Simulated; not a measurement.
# C5H7ClO2: results and run times by method

C5H7ClO2 (SMILES O=CC1CC(Cl)CO1) has 15 atoms, and is taken here as neutral and with spin multiplicity 1. A run at the CCSD(T)/def2-SVP level (151 basis functions) took 85 s, on 2 threads of an Arm Neoverse V1. Every run below took under five minutes.

Neighbour distances: C–Cl 1.80 Å, C–O 1.20 to 1.41 Å, C–C 1.52 to 1.53 Å, C–H 1.10 to 1.12 Å. Single points, computed with an electronic-structure code. Hardware for each run: 2 threads of an Arm Neoverse V1.
- MP2 (def2-TZVPP, 357 functions; 12 frozen orbitals): 23 s; energy −804.23777 hartree, correlation energy −1.47271 hartree
- CCSD(T) (def2-SVP, 151 functions; 12 frozen orbitals): 85 s; energy −803.48289 hartree, correlation energy −1.27154 hartree

No cost ratio is given, since the runs differ in settings.

Another geometry was used too. Neighbour distances: C–Cl 1.79 Å, C–O 1.20 to 1.41 Å, C–C 1.52 to 1.54 Å, C–H 1.09 to 1.11 Å. Single point, run with an electronic-structure code. Settings: def2-SVP (151 functions); no search from other starts. r²SCAN-D4 took 4.2 s on 2 threads of an Arm Neoverse V1. Result: energy −804.74623 hartree, HOMO–LUMO gap 4.03 eV.

The CCSD(T)/def2-SVP run was launched with `dft run input.yaml --threads 2 --pin off --max-ram 5220MiB --events-out events.jsonl --progress --plain --runs-dir runs`.

Each time is the wall time of a single run on a shared host, where other jobs can slow it. The program was a development build of December 2026, and later builds may differ in speed. Unless noted, its times include a search for a lower state from other starts. The results hold for the settings shown, and need not be converged.
